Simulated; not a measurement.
# C4H2N2S at 3 levels of theory: results, times and hardware

C4H2N2S (SMILES N#Cc1ccsn1) has 9 atoms, and is taken here as neutral and with spin multiplicity 1. A run at the CCSD(T)/def2-SVP level (112 basis functions) took 11 s, on 2 threads of an Intel Xeon Platinum 8488C (Sapphire Rapids). Every run below took under a minute.

Neighbour distances include: N–S 1.66 Å, C–S 1.72 Å, C–N 1.16 to 1.32 Å, C–C 1.37 to 1.44 Å. Single points, computed with an electronic-structure code. Each one ran with 2 threads of an Intel Xeon Platinum 8488C (Sapphire Rapids).
- MP2 (def2-TZVPP, 256 functions; 11 frozen orbitals): 7.8 s; energy −660.31031 hartree, correlation energy −1.17620 hartree
- CCSD(T) (def2-SVP, 112 functions; 11 frozen orbitals): 11 s; energy −659.71577 hartree, correlation energy −1.02790 hartree

No ratio is drawn from the two times, since the runs differ in settings.

Another geometry was used too. Neighbour distances include: N–S 1.61 Å, C–S 1.72 Å, C–N 1.15 to 1.32 Å, C–C 1.36 to 1.42 Å. Single point, computed with an electronic-structure code. Settings: def2-SVP (112 functions); no search from other starts. r²SCAN-D4 took 1.5 s on 2 threads of an Intel Xeon Platinum 8488C (Sapphire Rapids). Result: energy −660.78698 hartree.

The CCSD(T)/def2-SVP run was launched with `dft run input.yaml --threads 2 --pin off --max-ram 4350MiB --events-out events.jsonl --progress --plain --runs-dir runs`.

Times are wall-clock times, each measured once on a shared host, where other jobs can slow it. The times of the program are those of a development build of December 2026. Unless noted, its times include a search for a lower state from other starts. Results belong to these settings; their convergence is not shown here.
